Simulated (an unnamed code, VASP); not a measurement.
AsP: results and run times by method

The system is a crystal of composition AsP. A relaxation of cell and atoms at the r²SCAN+rVV10 level (4 atoms, 6×6×6 k mesh) took 81 s in the unnamed code, on 2 threads of an Arm Neoverse V1.

Starting cell: 4 atoms, space group Cmcm, edges of 5.617, 5.617 and 3.643 Å, angles of 90°, 90° and 142°, 17.69 Å³ per atom. Relaxation of cell and atoms, run with the unnamed code. Settings: plane waves to 500 eV with PAW; a 6×6×6 k mesh; no spin polarisation. r²SCAN+rVV10 took 81 s on 2 threads of an Arm Neoverse V1. Result: relaxed volume 18.50 Å³/atom, no gap.

The cell is the same as at the start above. Single point with forces and stress, run with VASP 6.6.1. Settings: plane waves to 500 eV with PAW (As, P); a 6×6×6 k mesh; no spin polarisation; PBEsol. Result: no gap, pressure 0.3 GPa, largest force 0.032 eV/Å.

The r²SCAN+rVV10 run was launched with:
    dft run input.yaml --threads 2 --pin off --max-ram 2211MiB --backend cpu --events-out ev --progress --plain --runs-dir out

Times are wall-clock times, each measured once on a host shared with other jobs, which makes it rough. The unnamed code was a development build of December 2026, and later builds may differ in speed. Results belong to these settings; their convergence is not shown here.
